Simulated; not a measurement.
# What HF and CCSD(T) cost for GaAlHS

GaAlHS has 4 atoms, and is taken here with a charge of +1 and with spin multiplicity 5, which need not be its ground state. A run at the CCSD(T)/cc-pVDZ level (68 basis functions) finished in 67 s, on 1 thread of an Arm Neoverse V2. Every run below took under five minutes.

Neighbour distances: Ga–S 2.23 Å, Ga–Al 2.39 Å, Al–H 1.59 Å. Single points, computed with an electronic-structure code. Settings: cc-pVDZ (68 functions). Each run used 1 thread of an Arm Neoverse V2.

| Method | Energy (hartree) | Correlation energy (hartree) | Wall time | Notes |
| --- | --- | --- | --- | --- |
| HF | −2562.90210 | – | 9.0 s | unrestricted |
| CCSD(T) | −2563.11301 | −0.22324 | 67 s | 24 frozen orbitals; restricted open-shell |

No cost ratio is given, since the runs differ in settings.

The CCSD(T) run was launched with `dft run in.yaml --threads 1 --pin off --events-out ev --progress --plain --max-ram 2393MiB`.

Times are wall-clock times, each measured once on a host shared with other jobs, which makes it rough. The times of the program are those of a development build of December 2026. Unless noted, its times include a search for a lower state from other starts. Results belong to these settings; their convergence is not shown here.
